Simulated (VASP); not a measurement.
# ThN: results and run times by method

The system is a crystal of composition ThN. A run at the r²SCAN level (2 atoms, 10×10×10 k mesh) finished in 2.1 min in VASP, with 1 MPI rank on an Intel Xeon Platinum 8488C (Sapphire Rapids). Every run below took under five minutes.

Cell: 2 atoms, space group Fm-3m, edges of 3.642 Å, angles of 60°, 17.07 Å³ per atom. Single points, run with VASP 6.6.1. Settings: a 10×10×10 k mesh; no spin polarisation. Hardware for each run: 1 MPI rank on an Intel Xeon Platinum 8488C (Sapphire Rapids).

| Method | Basis | Gap (eV) | Pressure (GPa) | Wall time |
| --- | --- | --- | --- | --- |
| LDA | PAW (N, Th), 600 eV | none | −5.2 | 23 s |
| PBEsol | PAW (N, Th), 600 eV | none | −2.6 | 28 s |
| r²SCAN | PAW (N, Th), 800 eV | none | 2.2 | 2.1 min |

No ratio to LDA is drawn for r²SCAN, since the runs differ in settings. The time of r²SCAN includes a first step with PBE, which took 30 s.

Each step of the r²SCAN run was launched with `mpirun -np 1 vasp_std > vasp.out`.

Each time is the wall time of a single run on a host shared with other jobs, which makes it rough. Results belong to these settings; their convergence is not shown here.
